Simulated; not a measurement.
# How long does ωB97 take for C2H6FInS?

C2H6FInS has 11 atoms, and is taken here with a charge of +1 and with spin multiplicity 2. A run at the ωB97/def2-SVP level (116 basis functions) needed 7.5 s, on 4 threads of an Intel Xeon 6975P-C (Granite Rapids). Every run below took under ten seconds.

Neighbour distances include: In–S 2.39 Å, C–S 1.82 Å, C–F 1.39 Å, C–C 1.50 Å. Single points, run with an electronic-structure code. Settings: unrestricted. Hardware for each run: 4 threads of an Intel Xeon 6975P-C (Granite Rapids).

| Method | Basis | Energy (hartree) | Wall time | Notes |
| --- | --- | --- | --- | --- |
| LC-ωPBE | STO-3G (57 functions) | −6254.88996 | 1.5 s | no search from other starts; also forces |
| ωB97 | def2-SVP (116 functions) | −767.39272 | 7.5 s | core potential |

No cost ratio is given, since the runs differ in settings.

The ωB97/def2-SVP run was launched with `dft run in.yaml --threads 4 --pin off --events-out ev --progress --plain --max-ram 10444MiB`.

Each time is the wall time of a single run on a shared host, where other jobs can slow it. The program was a development build of December 2026, and later builds may differ in speed. Unless noted, its times include a search for a lower state from other starts. The results hold for the settings shown, and need not be converged.
